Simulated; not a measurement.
# La2O3: results and run times by method

The system is a crystal of composition La2O3. A run at the r²SCAN level (5 atoms, 14×14×8 k mesh) needed 65 s, on 1 thread of an Intel Xeon 6975P-C (Granite Rapids).

Cell: 5 atoms, space group P321, edges of 3.930, 3.930 and 6.120 Å, angles of 90°, 90° and 120°, 16.37 Å³ per atom. Single points with forces, stress, populations and field gradients, run with an electronic-structure code. Settings: a 14×14×8 k mesh; no spin polarisation. Each one ran with 1 thread of an Intel Xeon 6975P-C (Granite Rapids).
- LDA (plane waves to 420 eV with PAW): 24 s; no gap, pressure 23.6 GPa, largest force 0.913 eV/Å
- PBEsol (plane waves to 420 eV with PAW): 21 s; no gap, pressure 27.0 GPa, largest force 0.478 eV/Å
- r²SCAN (plane waves to 500 eV with PAW; also fields on a grid): 65 s; no gap, pressure 30.8 GPa, largest force 0.607 eV/Å

No ratio to LDA is drawn for r²SCAN, since the runs differ in settings.

The r²SCAN run was launched with `dft run input.yaml --threads 1 --pin off --max-ram 3072MiB --backend cpu --events-out ev --progress --plain --runs-dir out`.

Times are wall-clock times, each measured once on a host shared with other jobs, which makes it rough. The times of the program are those of a development build of December 2026. Results belong to these settings; their convergence is not shown here.
